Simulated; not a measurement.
# Timings for CH16O2Si4: PBE, CCSD(T) and more

CH16O2Si4 has 23 atoms, and is taken here as neutral and with spin multiplicity 1. A run at the CCSD(T)/def2-TZVPP level (485 basis functions) finished in 44 s, on one NVIDIA H100 GPU and 4 threads of an AMD EPYC 7R13 (Zen 3). Every run below took under a minute.

Neighbour distances include: Si–Si 2.34 to 2.59 Å, Si–O 1.95 Å, Si–C 1.89 Å, Si–H 1.48 to 1.77 Å. No bond of normal length joins CH14OSi4 and H2O, which come within 2.00 Å. The geometry comes from a search for a transition state. Single points, computed with an electronic-structure code.

| Method | Basis | Energy (hartree) | Correlation energy (hartree) | HOMO–LUMO gap (eV) | Wall time | Hardware | Notes |
| --- | --- | --- | --- | --- | --- | --- | --- |
| BLYP-D4 | def2-TZVPP (485 functions) | −1356.16265 | – | – | 7.5 s | 1 × NVIDIA H100 + 4 threads, AMD EPYC 7R13 (Zen 3) |  |
| PBE-D4 | def2-TZVPP (485 functions) | −1355.40008 | – | – | 6.5 s | 1 × NVIDIA H100 + 4 threads, AMD EPYC 7R13 (Zen 3) |  |
| B97M-V | def2-TZVPP (485 functions) | −1355.87463 | – | – | 9.0 s | 1 × NVIDIA H100 + 4 threads, AMD EPYC 7R13 (Zen 3) |  |
| r²SCAN-D4 | def2-TZVPP (485 functions) | −1356.01170 | – | – | 8.5 s | 1 × NVIDIA H100 + 4 threads, AMD EPYC 7R13 (Zen 3) |  |
| HF | STO-3G (67 functions) | −1336.61299 | – | – | 0.55 s | 4 threads, AMD EPYC 7R13 (Zen 3) |  |
| B3LYP-D4 | def2-TZVPP (485 functions) | −1356.34530 | – | – | 5.5 s | 1 × NVIDIA H100 + 4 threads, AMD EPYC 7R13 (Zen 3) |  |
| PBE0-D4 | def2-TZVPP (485 functions) | −1355.52420 | – | 6.46 | 8.0 s | 1 × NVIDIA H100 + 4 threads, AMD EPYC 7R13 (Zen 3) |  |
| ωB97M-V | def2-TZVPP (485 functions) | −1356.01169 | – | – | 5.0 s | 1 × NVIDIA H100 + 4 threads, AMD EPYC 7R13 (Zen 3) |  |
| PBE-QIDH | def2-TZVPP (485 functions) | −1355.13788 | – | – | 7.0 s | 1 × NVIDIA H100 + 4 threads, AMD EPYC 7R13 (Zen 3) | 23 frozen orbitals |
| MP2 | def2-QZVPP (931 functions) | −1354.05991 | −1.35375 | – | 9.5 s | 1 × NVIDIA H100 + 4 threads, AMD EPYC 7R13 (Zen 3) | 23 frozen orbitals |
| RPA@PBE | def2-TZVPP (485 functions) | −1354.75911 | −2.20803 | – | 6.5 s | 1 × NVIDIA H100 + 4 threads, AMD EPYC 7R13 (Zen 3) | 23 frozen orbitals |
| CCSD(T) | def2-TZVPP (485 functions) | −1354.07142 | −1.41012 | – | 44 s | 1 × NVIDIA H100 + 4 threads, AMD EPYC 7R13 (Zen 3) | 23 frozen orbitals |

No ratio to PBE-D4/def2-TZVPP is drawn for the higher levels, because of different settings or a GPU on a shared host.

The CCSD(T)/def2-TZVPP run was launched with `dft run in.yaml --threads 4 --pin off --events-out ev --progress --plain --max-ram 66560MiB --backend cuda --devices 0, --max-vram 37GiB`.

Each time is the wall time of a single run on a host shared with other jobs, which makes it rough. Other jobs may have used the GPU too. The program was a development build of December 2026, and later builds may differ in speed. Unless noted, its times include a search for a lower state from other starts. The results hold for the settings shown, and need not be converged.
